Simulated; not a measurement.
# The cost of calculations on GeH3Cl

GeH3Cl has 5 atoms, and is taken here as neutral and with spin multiplicity 1. A run at the CCSD(T)/def2-TZVPP level (132 basis functions) finished in 4.8 s, on 2 threads of an Intel Xeon 6975P-C (Granite Rapids). Every run below took under ten seconds.

Neighbour distances: Ge–Cl 2.68 Å, Ge–H 1.59 Å, Cl–H 1.28 Å. Single points, run with an electronic-structure code. Each one ran with 2 threads of an Intel Xeon 6975P-C (Granite Rapids).

| Method | Basis | Energy (hartree) | Correlation energy (hartree) | HOMO–LUMO gap (eV) | Dipole (D) | Wall time | Notes |
| --- | --- | --- | --- | --- | --- | --- | --- |
| PBE0 | def2-TZVPD (127 functions) | −2538.55366 | – | 4.68 | 2.10 | 1.1 s | also forces |
| CCSD(T) | def2-TZVPP (132 functions) | −2537.08031 | −0.50431 | – | – | 4.8 s | 14 frozen orbitals |

No cost ratio is given, since the runs differ in settings.

Another geometry was used too. Neighbour distances: Ge–Cl 2.62 Å, Ge–H 1.64 to 1.65 Å, Cl–H 1.28 Å. Single point, computed with an electronic-structure code. Settings: def2-SVP (65 functions); no search from other starts. r²SCAN-D4 took 0.46 s on 2 threads of an Intel Xeon 6975P-C (Granite Rapids). Result: energy −2538.50367 hartree.

The CCSD(T)/def2-TZVPP run was launched with `dft run input.yaml --threads 2 --pin off --max-ram 4350MiB --events-out events.jsonl --progress --plain --runs-dir runs`.

Each time is the wall time of a single run on a host shared with other jobs, which makes it rough. The times of the program are those of a development build of December 2026. Unless noted, its times include a search for a lower state from other starts. Results belong to these settings; their convergence is not shown here.
